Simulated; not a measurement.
# Sn3Si2 at 2 levels of theory: results, times and hardware

The system is a crystal of composition Sn3Si2. A run at the r²SCAN level (10 atoms, 12×12×12 k mesh) took 6.3 min, on 1 thread of an Arm Neoverse V2. Every run below took under ten minutes.

Cell: 10 atoms, space group R-3m, edges of 18.130 Å, angles of 13.8°, 29.60 Å³ per atom. Single points with forces and stress, computed with an electronic-structure code. Settings: no spin polarisation.

| Method | Basis | k mesh | Gap (eV) | Pressure (GPa) | Largest force (eV/Å) | Wall time | Hardware |
| --- | --- | --- | --- | --- | --- | --- | --- |
| PBE | PAW, 420 eV | 6×6×6 | none | −0.1 | 0.031 | 10 s | 4 threads, Arm Neoverse V2 |
| r²SCAN | PAW, 500 eV | 12×12×12 | none | −1.6 | 0.093 | 6.3 min | 1 thread, Arm Neoverse V2 |

No ratio is drawn from the two times, since the runs differ in hardware and settings.

The r²SCAN run was launched with `dft run input.yaml --threads 1 --pin off --max-ram 2560MiB --backend cpu --events-out ev --progress --plain --runs-dir out`.

Each time is the wall time of a single run on a shared host, where other jobs can slow it. The times of the program are those of a development build of December 2026. Results belong to these settings; their convergence is not shown here.
